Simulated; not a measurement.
# How long does HSE06 take for B63SnN64?

The system is a supercell of composition B63SnN64 with a charge of −1 per cell. A run at the HSE06 level (128 atoms, 1×1×1 shifted k mesh) finished in 25 s, on one NVIDIA H100 GPU and 4 threads of an AMD EPYC 7R13 (Zen 3), building on an earlier run.

Cell: 128 atoms, edges of 9.953, 9.953 and 12.991 Å, angles of 90°, 90° and 120°, 8.71 Å³ per atom. Single points with forces, computed with an electronic-structure code. Settings: no spin polarisation. Each run used one NVIDIA H100 GPU and 4 threads of an AMD EPYC 7R13 (Zen 3).
- PBE (plane waves to 420 eV with PAW (an earlier set); 2×2×2 shifted mesh; started from an earlier run; also populations and analysis of states): 15 s; gap 2.65 eV, largest force 0.091 eV/Å
- r²SCAN (plane waves to 500 eV with PAW (an earlier set); 1×1×1 shifted mesh): 7.0 s; gap 3.09 eV, largest force 0.536 eV/Å
- HSE06 (plane waves to 420 eV with PAW (an earlier set); 1×1×1 shifted mesh; started from an earlier run; also populations and analysis of states): 25 s; gap 3.69 eV, largest force 0.702 eV/Å

No ratio to PBE is drawn for r²SCAN or HSE06, since the runs differ in settings.

Times are wall-clock times, each measured once on a shared host, where other jobs can slow it. Other jobs may have used the GPU too. The times of the program are those of a development build of December 2026. Gaps lie between the cell's highest filled and lowest empty level on the k mesh. The 1×1×1 mesh is coarse, and a denser one would cost more. Results belong to these settings; their convergence is not shown here.
